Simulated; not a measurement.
# C2H8GeSi: results and run times by method

C2H8GeSi (SMILES [GeH3][CH]1C[SiH2]1) has 12 atoms, and is taken here as neutral and with spin multiplicity 1. A run at the CCSD(T)/def2-TZVPP level (264 basis functions) needed 48 s, on 4 threads of an Intel Xeon 6975P-C (Granite Rapids). Every run below took under a minute.

Neighbour distances include: Ge–C 1.94 Å, Si–C 1.84 to 1.85 Å, C–C 1.55 Å, Ge–H 1.54 Å. Single points, computed with an electronic-structure code. Hardware for each run: 4 threads of an Intel Xeon 6975P-C (Granite Rapids).

| Method | Basis | Energy (hartree) | Correlation energy (hartree) | HOMO–LUMO gap (eV) | Dipole (D) | Wall time | Notes |
| --- | --- | --- | --- | --- | --- | --- | --- |
| BLYP-D4 | def2-TZVPP (264 functions) | −2447.52290 | – | 5.10 | – | 1.2 s |  |
| revPBE-D4 | def2-TZVPP (264 functions) | −2447.29048 | – | 5.18 | – | 1.2 s |  |
| B97M-V | def2-TZVPP (264 functions) | −2447.05532 | – | 5.54 | – | 4.8 s |  |
| r²SCAN-D4 | def2-TZVPP (264 functions) | −2447.42507 | – | 5.64 | 0.79 | 2.7 s | also forces |
| HSE06-D4 | def2-TZVPP (264 functions) | −2447.01987 | – | 6.26 | – | 2.2 s |  |
| PBE0-D4 | def2-TZVPP (264 functions) | −2447.03210 | – | 7.03 | – | 2.0 s |  |
| r²SCAN0-D4 | def2-TZVPP (264 functions) | −2447.39711 | – | 7.34 | – | 3.0 s |  |
| B2PLYP | def2-TZVPP (264 functions) | −2446.93672 | – | – | – | 3.4 s | 16 frozen orbitals |
| MP2 | def2-QZVPP (513 functions) | −2445.75906 | −1.02714 | – | – | 16 s | 16 frozen orbitals |
| RPA@PBE | def2-TZVPP (264 functions) | −2445.86131 | −1.24730 | – | – | 3.0 s | 16 frozen orbitals |
| CCSD(T) | def2-TZVPP (264 functions) | −2445.48648 | −0.80928 | – | – | 48 s | 16 frozen orbitals |

At the same numerical settings on the same kind of machine, B2PLYP/def2-TZVPP took about 2.8 times as long as BLYP-D4/def2-TZVPP, RPA@PBE/def2-TZVPP about 2.5 times and CCSD(T)/def2-TZVPP about 40 times. No ratio to BLYP-D4/def2-TZVPP is drawn for r²SCAN-D4/def2-TZVPP or MP2/def2-QZVPP, since the runs differ in settings.

The CCSD(T)/def2-TZVPP run was launched with `dft run in.yaml --threads 4 --pin off --events-out ev --progress --plain --max-ram 10444MiB`.

Times are wall-clock times, each measured once on a host shared with other jobs, which makes it rough. The program was a development build of December 2026, and later builds may differ in speed. Unless noted, its times include a search for a lower state from other starts. Results belong to these settings; their convergence is not shown here.
